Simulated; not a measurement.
Si2H5OCl2F at 11 levels of theory: results, times and hardware

Si2H5OCl2F has 11 atoms, and is taken here as neutral and with spin multiplicity 1. A run at the CCSD(T)/def2-TZVPP level (300 basis functions) needed 18 s, on one NVIDIA H100 GPU and 4 threads of an AMD EPYC 7R13 (Zen 3). Every run below took under five minutes.

Neighbour distances include: Si–Cl 2.03 to 2.04 Å, Si–Si 2.33 Å, Si–F 1.60 Å, Si–H 1.48 Å. No bond of normal length joins Si2H3Cl2F and H2O, which come within 2.33 Å. The geometry need not be a minimum. Single points, computed with an electronic-structure code.

Method     Basis                       Energy (hartree)  Correlation energy (hartree)  HOMO–LUMO gap (eV)  Wall time  Hardware                                            Notes
LDA        def2-TZVPP (300 functions)  −1671.26393       –                             –                   1.5 s      4 threads, AMD EPYC 7R13 (Zen 3)
PBE-D4     def2-TZVPP (300 functions)  −1676.91645       –                             –                   2.3 s      4 threads, AMD EPYC 7R13 (Zen 3)
B97M-V     def2-TZVPP (300 functions)  −1677.31828       –                             –                   8.0 s      4 threads, AMD EPYC 7R13 (Zen 3)
r²SCAN-D4  def2-TZVPP (300 functions)  −1677.57570       –                             –                   4.3 s      4 threads, AMD EPYC 7R13 (Zen 3)
B3LYP-D4   def2-TZVPP (300 functions)  −1677.85388       –                             –                   3.8 s      4 threads, AMD EPYC 7R13 (Zen 3)
PBE0-D4    def2-TZVPP (300 functions)  −1677.04836       –                             7.88                4.6 s      4 threads, AMD EPYC 7R13 (Zen 3)
ωB97M-V    def2-TZVPP (300 functions)  −1677.62295       –                             –                   9.0 s      4 threads, AMD EPYC 7R13 (Zen 3)
B2PLYP     def2-TZVPP (300 functions)  −1677.15988       –                             –                   7.0 s      4 threads, AMD EPYC 7R13 (Zen 3)                    22 frozen orbitals
MP2        def2-QZVPP (544 functions)  −1675.66999       −1.23383                      –                   17 s       1 × NVIDIA H100 + 4 threads, AMD EPYC 7R13 (Zen 3)  22 frozen orbitals
RPA@PBE    def2-TZVPP (300 functions)  −1676.14444       −1.84189                      –                   6.5 s      4 threads, AMD EPYC 7R13 (Zen 3)                    22 frozen orbitals
CCSD(T)    def2-TZVPP (300 functions)  −1675.61870       −1.23477                      –                   18 s       1 × NVIDIA H100 + 4 threads, AMD EPYC 7R13 (Zen 3)  22 frozen orbitals

At the same numerical settings on the same kind of machine, ωB97M-V/def2-TZVPP took about 3.9 times as long as PBE-D4/def2-TZVPP, B2PLYP/def2-TZVPP about 3.0 times and RPA@PBE/def2-TZVPP about 2.8 times. No ratio to PBE-D4/def2-TZVPP is drawn for MP2/def2-QZVPP or CCSD(T)/def2-TZVPP, since the runs differ in hardware or settings.

Neighbour distances at the start include: Si–Cl 2.06 to 2.24 Å, Si–Si 2.33 Å, Si–F 1.68 Å, Si–O 1.82 Å. Geometry optimisation, computed with an electronic-structure code. Settings: def2-TZVP (240 functions). PBE0-D4 took 2.7 min on one NVIDIA H100 GPU and 4 threads of an AMD EPYC 7R13 (Zen 3). Result: energy −1677.04439 hartree, dipole 3.65 D.

The CCSD(T)/def2-TZVPP run was launched with:
    dft run in.yaml --threads 4 --pin off --events-out ev --progress --plain --max-ram 66560MiB --backend cuda --devices 0, --max-vram 37GiB

Each time is the wall time of a single run on a shared host, where other jobs can slow it. Other jobs may have used the GPU too. The program was a development build of December 2026, and later builds may differ in speed. Unless noted, its times include a search for a lower state from other starts. Results belong to these settings; their convergence is not shown here.
